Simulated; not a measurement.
# Timings for C2HClN2Se: r²SCAN, CCSD(T) and more

C2HClN2Se (SMILES Clc1ncn[se]1) has 7 atoms, and is taken here as neutral and with spin multiplicity 1. A run at the CCSD(T)/def2-SVP level (111 basis functions) finished in 14 s, on 2 threads of an Intel Xeon Platinum 8488C (Sapphire Rapids). Every run below took under a minute.

Neighbour distances include: N–Se 1.80 Å, C–Se 1.87 Å, C–Cl 1.70 Å, C–N 1.29 to 1.37 Å. Single points, computed with an electronic-structure code. Hardware for each run: 2 threads of an Intel Xeon Platinum 8488C (Sapphire Rapids).
- MP2 (def2-TZVPP, 228 functions; 18 frozen orbitals): 7.8 s; energy −3045.76823 hartree, correlation energy −1.16653 hartree
- CCSD(T) (def2-SVP, 111 functions; 18 frozen orbitals): 14 s; energy −3044.92464 hartree, correlation energy −1.00326 hartree

No cost ratio is given, since the runs differ in settings.

Another geometry was used too. Neighbour distances include: N–Se 1.78 Å, C–Se 1.90 Å, C–Cl 1.68 Å, C–N 1.29 to 1.35 Å. Single point, computed with an electronic-structure code. Settings: def2-SVP (111 functions); no search from other starts. r²SCAN-D4 took 1.4 s on 2 threads of an Intel Xeon Platinum 8488C (Sapphire Rapids). Result: energy −3047.33538 hartree.

The CCSD(T)/def2-SVP run was launched with `dft run input.yaml --threads 2 --pin off --max-ram 4350MiB --events-out events.jsonl --progress --plain --runs-dir runs`.

Times are wall-clock times, each measured once on a shared host, where other jobs can slow it. The times of the program are those of a development build of December 2026. Unless noted, its times include a search for a lower state from other starts. Results belong to these settings; their convergence is not shown here.
